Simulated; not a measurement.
# C2H7InSe at 2 levels of theory: results, times and hardware

C2H7InSe (SMILES [CH3][In]([CH3])[SeH]) has 11 atoms, and is taken here as neutral and with spin multiplicity 3, which need not be its ground state. A run at the HSE06/STO-3G level (62 basis functions) finished in 11 s, on 4 threads of an Arm Neoverse V2. Every run below took under a minute.

Neighbour distances: In–Se 2.33 Å, In–C 1.98 Å, Se–H 1.35 Å, C–H 1.00 Å. The geometry need not be a minimum. Single point with forces, computed with an electronic-structure code. Settings: def2-mTZVPP (145 functions); restricted open-shell; core potential. r²SCAN0-D4 took 52 s on 4 threads of an Arm Neoverse V2. Result: energy −2671.87837 hartree, dipole 3.23 D.

Another geometry was used too. Neighbour distances: In–Se 2.64 Å, In–C 2.15 to 2.21 Å, Se–H 1.45 Å, C–H 0.97 to 1.17 Å. The geometry need not be a minimum. Single point with forces, computed with an electronic-structure code. Settings: STO-3G (62 functions); unrestricted. HSE06 took 11 s on 4 threads of an Arm Neoverse V2. Result: energy −8138.50505 hartree, dipole 1.81 D.

The HSE06/STO-3G run was launched with `dft run in.yaml --threads 4 --pin off --events-out ev --progress --plain --max-ram 10444MiB`.

Times are wall-clock times, each measured once on a shared host, where other jobs can slow it. The times of the program are those of a development build of December 2026. Unless noted, its times include a search for a lower state from other starts. The results hold for the settings shown, and need not be converged.
